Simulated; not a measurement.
# What r²SCAN and CCSD(T) cost for C2H9AlGeS

C2H9AlGeS (SMILES [CH3][Al]([SH])[CH2][GeH3]) has 14 atoms, and is taken here as neutral and with spin multiplicity 1. A run at the CCSD(T)/def2-SVP level (141 basis functions) finished in 14 s, on 2 threads of an Intel Xeon 6975P-C (Granite Rapids).

Neighbour distances include: Ge–C 1.96 Å, Al–S 2.20 Å, Al–C 1.95 Å, Ge–H 1.54 Å. Single points, computed with an electronic-structure code. Each run used 2 threads of an Intel Xeon 6975P-C (Granite Rapids).

| Method | Basis | Energy (hartree) | Correlation energy (hartree) | Wall time | Notes |
| --- | --- | --- | --- | --- | --- |
| MP2 | def2-TZVPP (320 functions) | −2796.77947 | −0.87737 | 9.9 s | 21 frozen orbitals |
| CCSD(T) | def2-SVP (141 functions) | −2796.13327 | −0.80511 | 14 s | 21 frozen orbitals |

No cost ratio is given, since the runs differ in settings.

Another geometry was used too. Neighbour distances include: Ge–C 1.97 Å, Al–S 2.21 Å, Al–C 1.99 Å, Ge–H 1.50 Å. Single point, computed with an electronic-structure code. Settings: def2-SVP (141 functions); no search from other starts. r²SCAN-D4 took 2.0 s on 2 threads of an Intel Xeon 6975P-C (Granite Rapids). Result: energy −2798.67549 hartree, HOMO–LUMO gap 5.42 eV.

The CCSD(T)/def2-SVP run was launched with `dft run input.yaml --threads 2 --pin off --max-ram 5220MiB --events-out events.jsonl --progress --plain --runs-dir runs`.

Times are wall-clock times, each measured once on a shared host, where other jobs can slow it. The program was a development build of December 2026, and later builds may differ in speed. Unless noted, its times include a search for a lower state from other starts. The results hold for the settings shown, and need not be converged.
